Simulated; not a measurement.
# How long does CCSD(T) take for C12H27Al?

C12H27Al has 40 atoms, and is taken here as neutral and with spin multiplicity 1. A run at the CCSD(T)/def2-SVP level (304 basis functions) finished in 14 s, on one NVIDIA H100 GPU and 11 threads of an AMD EPYC 7R13 (Zen 3).

Neighbour distances: Al–C 1.98 Å, C–C 1.52 to 1.54 Å, C–H 1.10 to 1.11 Å. Single points, run with an electronic-structure code. Each run used one NVIDIA H100 GPU and 11 threads of an AMD EPYC 7R13 (Zen 3).

| Method | Basis | Energy (hartree) | Dipole (D) | Wall time | Notes |
| --- | --- | --- | --- | --- | --- |
| LDA | def2-TZVPP | −710.59801 | 0.26 | 6.4 s | also forces |
| PBE-D4 | def2-TZVPP | −715.37615 | 0.26 | 6.9 s | also forces |
| B97M-V | def2-TZVPP | −716.13398 | 0.28 | 8.4 s | also forces |
| r²SCAN-D4 | def2-TZVPP | −715.84901 | 0.25 | 6.0 s | also forces |
| B3LYP-D4 | def2-TZVPP | −716.27047 | 0.25 | 5.8 s | also forces |
| PBE0-D4 | def2-TZVPP | −715.49196 | 0.25 | 5.7 s | also forces |
| ωB97M-V | def2-TZVPP | −715.87136 | 0.25 | 9.6 s | also forces |
| PBE-QIDH | def2-TZVPP | −715.31608 | – | 8.2 s |  |
| MP2 | def2-TZVPP | −714.44682 | – | 5.8 s |  |
| CCSD(T) | def2-SVP (304 functions) | −713.69566 | – | 14 s |  |

No ratio to PBE-D4/def2-TZVPP is drawn for the higher levels, because of different settings or a GPU on a shared host.

Times are wall-clock times, each measured once on a shared host, where other jobs can slow it. Other jobs may have used the GPU too. The times of the program are those of a development build of December 2026. Unless noted, its times include a search for a lower state from other starts. The results hold for the settings shown, and need not be converged.
